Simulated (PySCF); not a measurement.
# How long does TPSSh take for NdN3H6?

NdN3H6 has 10 atoms, and is taken here as neutral and with spin multiplicity 1. A run at the TPSSh level (105 basis functions) took 9.0 s in PySCF, on 2 threads of an Arm Neoverse V1, building on an earlier run. Every run below took under ten seconds.

Neighbour distances: Nd–N 2.25 Å, N–H 1.02 Å. Single points with forces, computed with PySCF 2.14.0. Settings: Nd lcecp-1-SVP with ECP49, N def2-SVP, H def2-SVP (105 functions); density fitting; 3 f electrons in the core, outside the multiplicity; started from an earlier run. Hardware for each run: 2 threads of an Arm Neoverse V1.

| Method | Energy (hartree) | HOMO–LUMO gap (eV) | Dipole (D) | Wall time |
| --- | --- | --- | --- | --- |
| BLYP | −201.65915 | 2.69 | 0.84 | 6.4 s |
| revPBE | −201.74310 | 2.88 | 0.83 | 6.8 s |
| M06-L | −201.72821 | 3.93 | 0.95 | 9.7 s |
| TPSSh | −201.75345 | 3.85 | 0.89 | 9.0 s |

No ratio to BLYP is drawn for M06-L or TPSSh, because of a start from an earlier run.

The TPSSh run was launched with `OMP_NUM_THREADS=2 python run.py`.

Times are wall-clock times, each measured once on a host shared with other jobs, which makes it rough. The results hold for the settings shown, and need not be converged.
